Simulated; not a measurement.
# The cost of calculations on GdCo2B2C

The system is a crystal of composition GdCo2B2C. A relaxation of cell and atoms at the r²SCAN level (6 atoms, 12×12×12 k mesh) needed 3.5 min, on 8 threads of an Arm Neoverse V1. Every run below took under five minutes.

Starting cell: 6 atoms, space group I4/mmm, edges of 5.731 Å, angles of 143.6°, 143.6° and 52.4°, 10.97 Å³ per atom. Relaxations of cell and atoms, run with an electronic-structure code. Further output: populations. Settings: a 12×12×12 k mesh; spin-polarised.

| Method | Basis | Relaxed volume (Å³/atom) | Gap (eV) | Net moment (μB) | Wall time | Hardware | Notes |
| --- | --- | --- | --- | --- | --- | --- | --- |
| PBE | PAW, 420 eV | 10.87 | none | 6.62 | 80 s | 8 threads, Arm Neoverse V1 | also fields on a grid |
| PBEsol | PAW, 420 eV | 10.52 | none | 6.86 | 2.0 min | 8 threads, Intel Xeon Platinum 8259CL (Cascade Lake) | also fields on a grid |
| r²SCAN | PAW, 500 eV | 10.78 | none | 7.91 | 3.5 min | 8 threads, Arm Neoverse V1 |  |

No ratio to PBE is drawn for r²SCAN, since the runs differ in settings.

The r²SCAN run was launched with `dft run input.yaml --threads 8 --pin off --max-ram 14336MiB --backend cpu --events-out ev --progress --plain --runs-dir out`.

Times are wall-clock times, each measured once on a host shared with other jobs, which makes it rough. The program was a development build of December 2026, and later builds may differ in speed. Some runs may not have reached the lowest state. The results hold for the settings shown, and need not be converged.
